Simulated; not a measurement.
[The picture that belongs here is missing.]

The Po³⁶⁺ ion; electrons: [Kr] 4d10 4f2 (4f5/2: 2). Level of theory: Dirac Kohn-Sham, PBEsol, spin-unpolarised, spherical densities, finite nucleus. Computed with the in-house radial solver.

```
Z 84
configuration [Kr] 4d10 4f2 5s0 5p0
relativity Dirac
functional pbe_sol,pbe_sol
spin unpolarised
j_filling energy
nucleus finite rms 5.5628 fm
c 137.035999084
```

The plot shows the large and small radial components of the 4f5/2 spinor.

Q: What does the plot show?

Answer: The spinor has κ = 3: the large component has l = 3 and 0 radial nodes, the small one has l = 2. The small component carries 0.23 % of the norm; ⟨r⟩ = 0.348 bohr and the eigenvalue is −1457 eV.

The run behind this took 0.15 s on one thread (processor not recorded).
